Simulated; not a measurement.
# What PBE and CCSD(T) cost for BSiH5O

BSiH5O has 8 atoms, and is taken here with a charge of +1 and with spin multiplicity 2. A run at the CCSD(T)/def2-TZVPP level (174 basis functions) finished in 43 s, on 4 threads of an Arm Neoverse V2. Every run below took under a minute.

Neighbour distances: Si–O 1.66 Å, B–O 1.35 Å, Si–H 1.48 to 1.49 Å, B–H 1.20 Å. Single points, computed with an electronic-structure code. Settings: unrestricted. Each run used 4 threads of an Arm Neoverse V2.

| Method | Basis | Energy (hartree) | Correlation energy (hartree) | Wall time | Notes |
| --- | --- | --- | --- | --- | --- |
| PBE-D4 | def2-TZVPP (174 functions) | −392.01059 | – | 4.2 s |  |
| r²SCAN-D4 | def2-TZVPP (174 functions) | −392.20549 | – | 7.0 s |  |
| B3LYP-D4 | def2-TZVPP (174 functions) | −392.32391 | – | 3.6 s |  |
| PBE0-D4 | def2-TZVPP (174 functions) | −392.03767 | – | 3.4 s |  |
| ωB97M-V | def2-TZVPP (174 functions) | −392.20494 | – | 13 s |  |
| B2PLYP | def2-TZVPP (174 functions) | −392.07953 | – | 5.5 s | 7 frozen orbitals |
| MP2 | def2-QZVPP (334 functions) | −391.59544 | −0.45157 | 23 s | 7 frozen orbitals |
| CCSD(T) | def2-TZVPP (174 functions) | −391.62133 | −0.49247 | 43 s | 7 frozen orbitals |

No ratio to PBE-D4/def2-TZVPP is drawn for the higher levels, because of different settings or searches for a lower state. The T1 diagnostic reaches 0.053, so coupled cluster is less dependable here than usual.

The CCSD(T)/def2-TZVPP run was launched with `dft run in.yaml --threads 4 --pin off --events-out ev --progress --plain --max-ram 10444MiB`.

Each time is the wall time of a single run on a host shared with other jobs, which makes it rough. The times of the program are those of a development build of December 2026. Unless noted, its times include a search for a lower state from other starts. Results belong to these settings; their convergence is not shown here.
